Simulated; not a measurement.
# Timings for C6H3NOS: r²SCAN, CCSD(T) and more

C6H3NOS (SMILES C#Cc1ncc(C=O)s1) has 12 atoms, and is taken here as neutral and with spin multiplicity 1. A run at the CCSD(T)/def2-SVP level (145 basis functions) took 3.1 min, on 2 threads of an AMD EPYC (Zen 3). Every run below took under five minutes.

Neighbour distances include: C–S 1.74 to 1.76 Å, C–O 1.21 Å, C–N 1.32 to 1.35 Å, C–C 1.21 to 1.46 Å. Single points, computed with an electronic-structure code. Each run used 2 threads of an AMD EPYC (Zen 3).

| Method | Basis | Energy (hartree) | Correlation energy (hartree) | Wall time | Notes |
| --- | --- | --- | --- | --- | --- |
| MP2 | def2-TZVPP (332 functions) | −757.36415 | −1.51482 | 82 s | 13 frozen orbitals |
| CCSD(T) | def2-SVP (145 functions) | −756.61903 | −1.32119 | 3.1 min | 13 frozen orbitals |

No cost ratio is given, since the runs differ in settings.

Another geometry was used too. Neighbour distances include: C–S 1.74 to 1.75 Å, C–O 1.20 Å, C–N 1.30 to 1.33 Å, C–C 1.20 to 1.45 Å. Single point, run with an electronic-structure code. Settings: def2-SVP (145 functions); no search from other starts. r²SCAN-D4 took 12 s on 2 threads of an AMD EPYC (Zen 3). Result: energy −757.90671 hartree, HOMO–LUMO gap 2.97 eV.

The CCSD(T)/def2-SVP run was launched with `dft run input.yaml --threads 2 --pin off --max-ram 5220MiB --events-out events.jsonl --progress --plain --runs-dir runs`.

Times are wall-clock times, each measured once on a shared host, where other jobs can slow it. The program was a development build of December 2026, and later builds may differ in speed. Unless noted, its times include a search for a lower state from other starts. The results hold for the settings shown, and need not be converged.
